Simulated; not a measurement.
# C4H4FN at 11 levels of theory: results, times and hardware

C4H4FN (SMILES Fc1ccc[nH]1) has 10 atoms, and is taken here as neutral and with spin multiplicity 1. A run at the CCSD(T)/def2-TZVPP level (242 basis functions) took 1.7 min, on 4 threads of an AMD EPYC 7B13 (Zen 3). Every run below took under five minutes.

Neighbour distances include: C–F 1.32 Å, C–N 1.35 to 1.37 Å, C–C 1.36 to 1.42 Å, N–H 1.00 Å. Single points, run with an electronic-structure code. Each one ran with 4 threads of an AMD EPYC 7B13 (Zen 3).

| Method | Basis | Energy (hartree) | Correlation energy (hartree) | HOMO–LUMO gap (eV) | Dipole (D) | Wall time | Notes |
| --- | --- | --- | --- | --- | --- | --- | --- |
| LDA | def2-TZVPP (242 functions) | −307.04471 | – | 5.12 | – | 1.1 s |  |
| BLYP-D4 | def2-TZVPP (242 functions) | −309.45882 | – | 5.10 | – | 1.6 s |  |
| B97M-V | def2-TZVPP (242 functions) | −309.48886 | – | – | – | 5.5 s |  |
| r²SCAN-D4 | def2-TZVPP (242 functions) | −309.36929 | – | 5.53 | 1.79 | 3.2 s | also forces |
| BHLYP-D4 | def2-TZVPP (242 functions) | −309.36988 | – | 8.74 | – | 2.1 s |  |
| HSE06-D4 | def2-TZVPP (242 functions) | −309.17896 | – | 6.42 | – | 2.2 s |  |
| PBE0-D4 | def2-TZVPP (242 functions) | −309.19473 | – | 7.20 | – | 2.0 s |  |
| PBE-QIDH | def2-TZVPP (242 functions) | −309.13855 | – | – | – | 4.2 s | 6 frozen orbitals |
| MP2 | def2-QZVPP (462 functions) | −308.95502 | −1.15938 | – | – | 16 s | 6 frozen orbitals |
| RPA@PBE | def2-TZVPP (242 functions) | −309.39138 | −1.66569 | – | – | 4.0 s | 6 frozen orbitals |
| CCSD(T) | def2-TZVPP (242 functions) | −308.92730 | −1.14507 | – | – | 1.7 min | 6 frozen orbitals |

With matching settings and hardware, PBE-QIDH/def2-TZVPP took about 4.0 times as long as LDA/def2-TZVPP, RPA@PBE/def2-TZVPP about 3.8 times and CCSD(T)/def2-TZVPP about 98 times. No ratio to LDA/def2-TZVPP is drawn for r²SCAN-D4/def2-TZVPP or MP2/def2-QZVPP, since the runs differ in settings.

The CCSD(T)/def2-TZVPP run was launched with `dft run in.yaml --threads 4 --pin off --events-out ev --progress --plain --max-ram 10444MiB`.

Times are wall-clock times, each measured once on a host shared with other jobs, which makes it rough. The times of the program are those of a development build of December 2026. Unless noted, its times include a search for a lower state from other starts. Results belong to these settings; their convergence is not shown here.
